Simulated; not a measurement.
# What HF and r²SCAN cost for CHAlOS

CHAlOS (SMILES [Al][O]C#[SH]) has 5 atoms, and is taken here as neutral and with spin multiplicity 1. A run at the r²SCAN-D4/def2-SVP level (69 basis functions) finished in 1.9 s, on 1 thread of an Arm Neoverse V1.

Neighbour distances: C–S 1.70 Å, Al–O 1.68 Å, C–O 1.30 Å, S–H 1.36 Å. Single points, run with an electronic-structure code. Each run used 1 thread of an Arm Neoverse V1.

| Method | Basis | Energy (hartree) | Wall time | Notes |
| --- | --- | --- | --- | --- |
| r²SCAN-D4 | def2-SVP (69 functions) | −754.09399 | 1.9 s | no search from other starts |
| HF | STO-3G (29 functions) | −743.93753 | 0.16 s |  |

No cost ratio is given, since the runs differ in settings.

The r²SCAN-D4/def2-SVP run was launched with `dft run input.yaml --threads 1 --pin off --max-ram 2610MiB --events-out events.jsonl --progress --plain --runs-dir runs`.

Each time is the wall time of a single run on a shared host, where other jobs can slow it. The times of the program are those of a development build of December 2026. Unless noted, its times include a search for a lower state from other starts. The results hold for the settings shown, and need not be converged.
